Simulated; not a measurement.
# The cost of calculations on Si3H7OBr

Si3H7OBr (SMILES O[SiH](Br)[SiH2][SiH3]) has 12 atoms, and is taken here as neutral and with spin multiplicity 1. A run at the CCSD(T)/def2-SVP level (135 basis functions) finished in 60 s, on 2 threads of an AMD EPYC (Zen 3). Every run below took under five minutes.

Neighbour distances include: Si–Br 2.26 Å, Si–Si 2.34 to 2.35 Å, Si–O 1.67 Å, Si–H 1.49 Å. Single points, run with an electronic-structure code. Each one ran with 2 threads of an AMD EPYC (Zen 3).
- PBE0 (def2-SVPD, 192 functions; also forces): 30 s; energy −3520.77778 hartree, HOMO–LUMO gap 7.14 eV, dipole 1.32 D
- MP2 (def2-TZVPP, 303 functions; 25 frozen orbitals): 31 s; energy −3519.20608 hartree, correlation energy −0.88846 hartree
- CCSD(T) (def2-SVP, 135 functions; 25 frozen orbitals): 60 s; energy −3518.38495 hartree, correlation energy −0.79459 hartree

No ratio to PBE0/def2-SVPD is drawn for MP2/def2-TZVPP or CCSD(T)/def2-SVP, since the runs differ in settings.

Another geometry was used too. Neighbour distances include: Si–Br 2.26 Å, Si–Si 2.30 to 2.32 Å, Si–O 1.62 Å, Si–H 1.46 to 1.47 Å. Single point, computed with an electronic-structure code. Settings: def2-SVP (135 functions); no search from other starts. r²SCAN-D4 took 11 s on 2 threads of an AMD EPYC (Zen 3). Result: energy −3521.37491 hartree, HOMO–LUMO gap 5.58 eV.

The CCSD(T)/def2-SVP run was launched with `dft run input.yaml --threads 2 --pin off --max-ram 5220MiB --events-out events.jsonl --progress --plain --runs-dir runs`.

Each time is the wall time of a single run on a shared host, where other jobs can slow it. The program was a development build of December 2026, and later builds may differ in speed. Unless noted, its times include a search for a lower state from other starts. Results belong to these settings; their convergence is not shown here.
